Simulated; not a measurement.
# What HF and r²SCAN cost for C4H5NS

C4H5NS (SMILES Sc1cc[nH]c1) has 11 atoms, and is taken here as neutral and with spin multiplicity 1. A run at the r²SCAN-D4/def2-SVP level (113 basis functions) finished in 1.6 s, on 2 threads of an Intel Xeon.

Neighbour distances include: C–S 1.76 Å, C–N 1.36 Å, C–C 1.37 to 1.41 Å, S–H 1.33 Å. Single points, computed with an electronic-structure code. Each one ran with 2 threads of an Intel Xeon.
- r²SCAN-D4 (def2-SVP, 113 functions; no search from other starts): 1.6 s; energy −607.93627 hartree
- HF (STO-3G, 39 functions): 0.24 s; energy −599.40353 hartree

No cost ratio is given, since the runs differ in settings.

The r²SCAN-D4/def2-SVP run was launched with `dft run input.yaml --threads 2 --pin off --max-ram 4350MiB --events-out events.jsonl --progress --plain --runs-dir runs`.

Times are wall-clock times, each measured once on a host shared with other jobs, which makes it rough. The program was a development build of December 2026, and later builds may differ in speed. Unless noted, its times include a search for a lower state from other starts. The results hold for the settings shown, and need not be converged.
